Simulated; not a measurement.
# The cost of calculations on B24SnP25

The system is a slab of composition B24SnP25. A run at the HSE06 level (50 atoms, 1×1×1 k mesh) needed 99 s, on one NVIDIA H100 GPU and 2 threads of an AMD EPYC 7R13 (Zen 3). Every run below took under five minutes.

Cell: 50 atoms, edges of 16.000, 16.000 and 15.000 Å, angles of 90°, 90° and 120°. Single point with forces, populations and analysis of states, computed with an electronic-structure code. Settings: plane waves to 420 eV with PAW; a 1×1×1 k mesh; spin-polarised. HSE06 took 99 s on one NVIDIA H100 GPU and 2 threads of an AMD EPYC 7R13 (Zen 3). Result: largest force 0.078 eV/Å.

At one k point in this cell, the results of HSE06 may be off.

Starting cell: 50 atoms, edges of 16.000, 16.000 and 15.000 Å, angles of 90°, 90° and 120°. Its atoms' positions may differ from those above. Relaxation of the atoms, run with an electronic-structure code. Further output: populations and fields on a grid. Settings: plane waves to 420 eV with PAW; a 1×1×1 k mesh; spin-polarised. PBEsol took 2.2 min on one NVIDIA H100 GPU and 2 threads of an AMD EPYC 7R13 (Zen 3). Result: gap 0.17 eV, net moment 1.00 μB.

The HSE06 run was launched with `dft run in.yaml --threads 2 --pin off --max-ram 19000MiB --runs-dir r --events-out ev --progress --plain --backend cuda --devices 0, --max-vram 18GiB`.

Times are wall-clock times, each measured once on a host shared with other jobs, which makes it rough. Other jobs may have used the GPU too. The times of the program are those of a development build of December 2026. With spin, its times can include a search for a lower state. Gaps lie between the cell's highest filled and lowest empty level on the k mesh. The results hold for the settings shown, and need not be converged.
